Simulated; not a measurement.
# What MP2 and CCSD(T) cost for C3H4LiMg

C3H4LiMg (SMILES [Li][CH]1[CH]2[CH2][Mg]12) has 9 atoms, and is taken here as neutral and with spin multiplicity 2. A run at the CCSD(T)/def2-SVP level (89 basis functions) needed 44 s, on 2 threads of an Arm Neoverse N1.

Neighbour distances: Mg–C 2.26 to 2.35 Å, C–C 1.41 to 1.44 Å, Li–C 1.92 Å, C–H 1.09 to 1.12 Å. Single points, run with an electronic-structure code. Settings: unrestricted. Each one ran with 2 threads of an Arm Neoverse N1.
- MP2 (def2-TZVPP, 200 functions; 4 frozen orbitals): 20 s; energy −323.68197 hartree, correlation energy −0.73420 hartree
- CCSD(T) (def2-SVP, 89 functions; 4 frozen orbitals): 44 s; energy −323.24190 hartree, correlation energy −0.50181 hartree

No ratio is drawn from the two times, since the runs differ in settings.

The CCSD(T)/def2-SVP run was launched with `dft run input.yaml --threads 2 --pin off --max-ram 4350MiB --events-out events.jsonl --progress --plain --runs-dir runs`.

Each time is the wall time of a single run on a shared host, where other jobs can slow it. The times of the program are those of a development build of December 2026. Unless noted, its times include a search for a lower state from other starts. Results belong to these settings; their convergence is not shown here.
